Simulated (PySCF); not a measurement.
# The cost of calculations on C5H12O2Si

C5H12O2Si (SMILES CCOC1CC[SiH2]O1) has 20 atoms, and is taken here as neutral and with spin multiplicity 1. An NMR calculation at the PBE0/pcSseg-1 level (203 basis functions) took 80 s in PySCF, on 1 thread of an Arm Neoverse N1. Every run below took under five minutes.

Neighbour distances include: Si–O 1.69 Å, Si–C 1.89 Å, C–O 1.39 to 1.41 Å, C–C 1.51 to 1.54 Å. NMR calculations, run with PySCF 2.14.0 (with in-house routines). Settings: pcSseg-1 (203 functions); density fitting. Hardware for each run: 1 thread of an Arm Neoverse N1.
- PBE0 (also field gradients and fields on a grid): 80 s; mean C shielding 139.5 ppm, mean H shielding 28.69 ppm, HOMO–LUMO gap 8.40 eV
- mPW1PW91: 61 s; mean C shielding 138.6 ppm, mean H shielding 28.76 ppm, HOMO–LUMO gap 8.47 eV

No ratio is drawn from the two times, since the runs differ in settings.

Times are wall-clock times, each measured once on a shared host, where other jobs can slow it. The results hold for the settings shown, and need not be converged.
